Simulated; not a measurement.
# WGa31P32 at 2 levels of theory: results, times and hardware

The system is a supercell of composition WGa31P32. A run at the HSE06 level (64 atoms, 1×1×1 shifted k mesh) took 47 s, on one NVIDIA GB200 GPU and 8 threads of an Arm Neoverse V2. Every run below took under a minute.

Cell: 64 atoms, edges of 10.877 Å, angles of 90°, 20.11 Å³ per atom. Single point with forces, populations and analysis of states, run with an electronic-structure code. Settings: plane waves to 420 eV with PAW; a 1×1×1 shifted k mesh; spin-polarised; symmetry off. HSE06 took 47 s on one NVIDIA GB200 GPU and 8 threads of an Arm Neoverse V2. Result: largest force 0.360 eV/Å.

At one k point in this cell, the results of HSE06 may be off.

Starting cell: 64 atoms, edges of 10.877 Å, angles of 90°, 20.11 Å³ per atom. Its atoms' positions may differ from those above. Relaxation of the atoms, run with an electronic-structure code. Further output: populations. Settings: plane waves to 420 eV with PAW; a 1×1×1 shifted k mesh; spin-polarised; symmetry off. PBEsol took 12 s on one NVIDIA GB200 GPU and 8 threads of an Arm Neoverse V2. Result: gap 0.04 eV, net moment 1.00 μB.

The HSE06 run was launched with `dft run in.yaml --threads 8 --pin off --max-ram 118750MiB --runs-dir r --events-out ev --progress --plain --backend cuda --devices 0, --max-vram 170GiB`.

Each time is the wall time of a single run on a shared host, where other jobs can slow it. Other jobs may have used the GPU too. The program was a development build of December 2026, and later builds may differ in speed. With spin, its times can include a search for a lower state. Gaps lie between the cell's highest filled and lowest empty level on the k mesh. The results hold for the settings shown, and need not be converged.
